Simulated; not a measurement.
# Timings for TaO4: PBE and r²SCAN

The system is a crystal of composition TaO4. A run at the r²SCAN level (10 atoms, 8×6×4 k mesh) took 4.3 min, on 1 thread of an Arm Neoverse V1.

Cell: 10 atoms, space group P2_1/m, edges of 3.719, 4.882 and 8.757 Å, angles of 90°, 98.6° and 90°, 15.72 Å³ per atom. Single points with forces, stress and populations, run with an electronic-structure code. Settings: spin-polarised. Hardware for each run: 1 thread of an Arm Neoverse V1.

| Method | Basis | k mesh | Gap (eV) | Pressure (GPa) | Largest force (eV/Å) | Net moment (μB) | Wall time |
| --- | --- | --- | --- | --- | --- | --- | --- |
| PBE | PAW, 420 eV | 6×4×4 | none | 0.0 | 0.027 | 2.00 | 65 s |
| r²SCAN | PAW, 500 eV | 8×6×4 | none | −3.8 | 0.367 | 2.00 | 4.3 min |

No ratio is drawn from the two times, since the runs differ in settings.

The r²SCAN run was launched with `dft run input.yaml --threads 1 --pin off --max-ram 2560MiB --backend cpu --events-out ev --progress --plain --runs-dir out`.

Times are wall-clock times, each measured once on a shared host, where other jobs can slow it. The program was a development build of December 2026, and later builds may differ in speed. With spin, its times can include a search for a lower state. Some runs may not have reached the lowest state. Results belong to these settings; their convergence is not shown here.
